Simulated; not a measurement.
# Al2H5OCl at 2 levels of theory: results, times and hardware

Al2H5OCl has 9 atoms, and is taken here as neutral and with spin multiplicity 1. A geometry optimisation at the r²SCAN-D4/def2-SVP level (93 basis functions) needed 98 s, on 2 threads of an Arm Neoverse V1. Every run below took under five minutes.

Neighbour distances at the start: Al–Cl 2.20 Å, Al–O 1.71 Å, Al–H 1.57 to 1.59 Å, O–H 0.98 Å. No bond of normal length joins AlH2Cl and AlH3O, which come within 2.57 Å. Geometry optimisation, run with an electronic-structure code. Settings: def2-SVP (93 functions). r²SCAN-D4 took 98 s on 2 threads of an Arm Neoverse V1. Result: energy −1022.96534 hartree, dipole 2.67 D.

Neighbour distances at the start: Al–Cl 2.21 Å, Al–O 1.73 Å, Al–H 1.59 to 1.60 Å, O–H 0.99 Å. No bond of normal length joins AlH2Cl and AlH3O, which come within 2.57 Å. Geometry optimisation, run with an electronic-structure code. Settings: def2-SVP (93 functions). PBE-D4 took 35 s on 2 threads of an AMD EPYC 7R43 (Zen 3). Result: energy −1022.52350 hartree, dipole 2.41 D.

The r²SCAN-D4 run was launched with `dft run input.yaml --threads 2 --pin off --max-ram 3072MiB --backend cpu --events-out ev --progress --plain --runs-dir out`.

Times are wall-clock times, each measured once on a host shared with other jobs, which makes it rough. The times of the program are those of a development build of December 2026. Unless noted, its times include a search for a lower state from other starts. Results belong to these settings; their convergence is not shown here.
